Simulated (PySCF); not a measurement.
# The cost of calculations on C4H2F3NO

C4H2F3NO (SMILES N#CCC(=O)C(F)(F)F) has 11 atoms, and is taken here as neutral and with spin multiplicity 1. An NMR calculation at the PBE0/pcSseg-1 level (163 basis functions) took 27 s in PySCF, on 1 thread of an Arm Neoverse V1. Every run below took under a minute.

Neighbour distances include: C–F 1.33 to 1.34 Å, C–O 1.19 Å, C–N 1.14 Å, C–C 1.45 to 1.56 Å. NMR calculations with field gradients, computed with PySCF 2.14.0 (with in-house routines). Settings: pcSseg-1 (163 functions); density fitting. Hardware for each run: 1 thread of an Arm Neoverse V1.

| Method | Mean C shielding (ppm) | Mean H shielding (ppm) | HOMO–LUMO gap (eV) | Wall time | Notes |
| --- | --- | --- | --- | --- | --- |
| CAM-B3LYP | 66.9 | 27.65 | 9.40 | 26 s | continuum solvent, methanol |
| PBE0 | 72.6 | 28.11 | 6.58 | 27 s | also fields on a grid |

No cost ratio is given, since the runs differ in settings.

Each time is the wall time of a single run on a host shared with other jobs, which makes it rough. The results hold for the settings shown, and need not be converged.
